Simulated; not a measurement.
# How long does CCSD(T) take for BSiSbNH8?

BSiSbNH8 has 12 atoms, and is taken here with a charge of +1 and with spin multiplicity 1. A run at the CCSD(T)/def2-SVP level (112 basis functions) needed 15 s, on 2 threads of an Intel Xeon Platinum 8375C (Ice Lake). Every run below took under a minute.

Neighbour distances include: Si–Sb 2.60 Å, B–Sb 2.67 Å, B–Si 2.02 Å, B–N 1.59 Å. Single points, run with an electronic-structure code. Settings: core potential. Each one ran with 2 threads of an Intel Xeon Platinum 8375C (Ice Lake).
- MP2 (def2-TZVPP, 266 functions; 11 frozen orbitals): 11 s; energy −612.60661 hartree, correlation energy −0.81442 hartree
- CCSD(T) (def2-SVP, 112 functions; 11 frozen orbitals): 15 s; energy −612.16567 hartree, correlation energy −0.57695 hartree

No cost ratio is given, since the runs differ in settings.

The CCSD(T)/def2-SVP run was launched with `dft run input.yaml --threads 2 --pin off --max-ram 4350MiB --events-out events.jsonl --progress --plain --runs-dir runs`.

Times are wall-clock times, each measured once on a host shared with other jobs, which makes it rough. The times of the program are those of a development build of December 2026. Unless noted, its times include a search for a lower state from other starts. Results belong to these settings; their convergence is not shown here.
